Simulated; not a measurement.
# The cost of calculations on C2H8BNSi2

C2H8BNSi2 (SMILES B[SiH](C#C)N[SiH3]) has 14 atoms, and is taken here as neutral and with spin multiplicity 1. A run at the r²SCAN-D4/def2-SVP level (132 basis functions) needed 6.6 s, on 2 threads of an AMD EPYC (Zen 3).

Neighbour distances include: Si–N 1.72 to 1.76 Å, Si–C 1.87 Å, B–Si 1.96 Å, C–C 1.20 Å. Single points, run with an electronic-structure code. Each run used 2 threads of an AMD EPYC (Zen 3).
- r²SCAN-D4 (def2-SVP, 132 functions; no search from other starts): 6.6 s; energy −739.08564 hartree, HOMO–LUMO gap 3.13 eV
- HF (STO-3G, 46 functions): 0.84 s; energy −728.72265 hartree

No cost ratio is given, since the runs differ in settings.

The r²SCAN-D4/def2-SVP run was launched with `dft run input.yaml --threads 2 --pin off --max-ram 5220MiB --events-out events.jsonl --progress --plain --runs-dir runs`.

Times are wall-clock times, each measured once on a shared host, where other jobs can slow it. The times of the program are those of a development build of December 2026. Unless noted, its times include a search for a lower state from other starts. The results hold for the settings shown, and need not be converged.
